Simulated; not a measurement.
# How long does RPA@PBE take for Ge2Te3?

Ge2Te3 has 5 atoms, and is taken here with a charge of −1 and with spin multiplicity 2. A run at the RPA@PBE/def2-TZVPD level (285 basis functions) needed 37 s, on 4 threads of an Arm Neoverse V1, building on an earlier run. Every run below took under five minutes.

Neighbour distances: Ge–Te 2.50 to 2.72 Å. Single points, computed with an electronic-structure code. Settings: def2-TZVPD (285 functions); unrestricted; no search from other starts; core potential; started from an earlier run. Hardware for each run: 4 threads of an Arm Neoverse V1.

| Method | Energy (hartree) | Correlation energy (hartree) | Wall time | Notes |
| --- | --- | --- | --- | --- |
| PBE-D4 | −4957.70879 | – | 15 s | also forces |
| revPBE-D4 | −4958.17164 | – | 14 s |  |
| r²SCAN-D4 | −4958.62999 | – | 26 s |  |
| PBE0-D4 | −4957.85073 | – | 30 s |  |
| PBE-QIDH | −4956.68355 | – | 65 s | 30 frozen orbitals |
| MP2 | −4953.80582 | −1.85605 | 46 s | 30 frozen orbitals |
| RPA@PBE | −4954.28735 | −2.43988 | 37 s | 30 frozen orbitals |

No ratio to PBE-D4 is drawn for the higher levels, since the runs differ in settings.

The RPA@PBE run was launched with `dft run in.yaml --threads 4 --pin off --events-out ev --progress --plain --max-ram 4787MiB`.

Times are wall-clock times, each measured once on a shared host, where other jobs can slow it. The program was a development build of December 2026, and later builds may differ in speed. Results belong to these settings; their convergence is not shown here.
